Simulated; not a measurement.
# C3H10BOP: results and run times by method

C3H10BOP (SMILES CCOB(C)P) has 16 atoms, and is taken here as neutral and with spin multiplicity 1. A run at the CCSD(T)/def2-SVP level (138 basis functions) needed 20 s, on 4 threads of an Arm Neoverse V1.

Neighbour distances include: B–P 1.96 Å, C–O 1.42 Å, B–O 1.35 Å, C–C 1.52 Å. Single points, computed with an electronic-structure code. Each run used 4 threads of an Arm Neoverse V1.
- MP2 (def2-TZVPP, 337 functions; 10 frozen orbitals): 7.5 s; energy −560.88106 hartree, correlation energy −1.02085 hartree
- CCSD(T) (def2-SVP, 138 functions; 10 frozen orbitals): 20 s; energy −560.42224 hartree, correlation energy −0.92539 hartree

No ratio is drawn from the two times, since the runs differ in settings.

Another geometry was used too. Neighbour distances include: B–P 1.95 Å, C–O 1.41 Å, B–O 1.32 Å, C–C 1.52 Å. Single point, computed with an electronic-structure code. Settings: def2-SVP (138 functions); no search from other starts. r²SCAN-D4 took 1.8 s on 4 threads of an Arm Neoverse V1. Result: energy −561.38741 hartree.

The CCSD(T)/def2-SVP run was launched with `dft run input.yaml --threads 4 --pin off --max-ram 7830MiB --events-out events.jsonl --progress --plain --runs-dir runs`.

Each time is the wall time of a single run on a host shared with other jobs, which makes it rough. The times of the program are those of a development build of December 2026. Unless noted, its times include a search for a lower state from other starts. The results hold for the settings shown, and need not be converged.
